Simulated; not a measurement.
# C3H10NNbO3 at 8 levels of theory: results, times and hardware

C3H10NNbO3 has 18 atoms, and is taken here with a charge of +1 and with spin multiplicity 2. A run at the CCSD(T)/def2-TZVPP level (413 basis functions) needed 4.5 min, on one NVIDIA H100 GPU and 4 threads of an AMD EPYC 7R13 (Zen 3).

Neighbour distances include: Nb–O 1.89 Å, Nb–N 1.76 Å, C–O 1.40 Å, N–H 1.01 Å. Single points, run with an electronic-structure code. Settings: unrestricted; core potential. Hardware for each run: one NVIDIA H100 GPU and 4 threads of an AMD EPYC 7R13 (Zen 3).

| Method | Basis | Energy (hartree) | Correlation energy (hartree) | Wall time | Notes |
| --- | --- | --- | --- | --- | --- |
| PBE-D4 | def2-TZVPP (413 functions) | −457.33502 | – | 54 s |  |
| r²SCAN-D4 | def2-TZVPP (413 functions) | −457.57722 | – | 1.9 min |  |
| B3LYP-D4 | def2-TZVPP (413 functions) | −457.79063 | – | 74 s |  |
| PBE0-D4 | def2-TZVPP (413 functions) | −457.27773 | – | 56 s |  |
| ωB97M-V | def2-TZVPP (413 functions) | −457.47608 | – | 58 s |  |
| B2PLYP | def2-TZVPP (413 functions) | −457.35245 | – | 53 s | 7 frozen orbitals |
| MP2 | def2-QZVPP (780 functions) | −456.87194 | −2.00064 | 88 s | 7 frozen orbitals |
| CCSD(T) | def2-TZVPP (413 functions) | −456.81390 | −1.96654 | 4.5 min | 7 frozen orbitals |

No ratio to PBE-D4/def2-TZVPP is drawn for the higher levels, because of different settings or searches for a lower state.

The CCSD(T)/def2-TZVPP run was launched with `dft run in.yaml --threads 4 --pin off --events-out ev --progress --plain --max-ram 66560MiB --backend cuda --devices 0, --max-vram 37GiB`.

Each time is the wall time of a single run on a shared host, where other jobs can slow it. Other jobs may have used the GPU too. The program was a development build of December 2026, and later builds may differ in speed. Unless noted, its times include a search for a lower state from other starts. Results belong to these settings; their convergence is not shown here.
